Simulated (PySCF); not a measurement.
# C6H9 at 2 levels of theory: results, times and hardware

C6H9 (SMILES CC1[CH+]C=CC1) has 15 atoms, and is taken here with a charge of +1 and with spin multiplicity 1. A TDDFT calculation at the B3LYP/def2-SVPD level (192 basis functions) took 19 s in PySCF, on 1 thread of an Arm Neoverse V1. Every run below took under a minute.

Neighbour distances: C–C 1.39 to 1.53 Å, C–H 1.09 to 1.11 Å. TDDFT calculation with polarisability, run with PySCF 2.14.0 (with in-house routines). Settings: def2-SVPD (192 functions); density fitting; continuum solvent, water. B3LYP (6 singlets) took 19 s on 1 thread of an Arm Neoverse V1. Result: lowest singlet excitation 4.75 eV, HOMO–LUMO gap 5.26 eV.

The geometry is the same as above. NMR calculation, computed with PySCF 2.14.0 (with in-house routines). Settings: pcSseg-1 (147 functions); density fitting; continuum solvent, water. PBE0 took 13 s on 1 thread of an Arm Neoverse V1. Result: mean C shielding 51.6 ppm, mean H shielding 25.99 ppm, HOMO–LUMO gap 5.67 eV.

Each time is the wall time of a single run on a shared host, where other jobs can slow it. The results hold for the settings shown, and need not be converged.
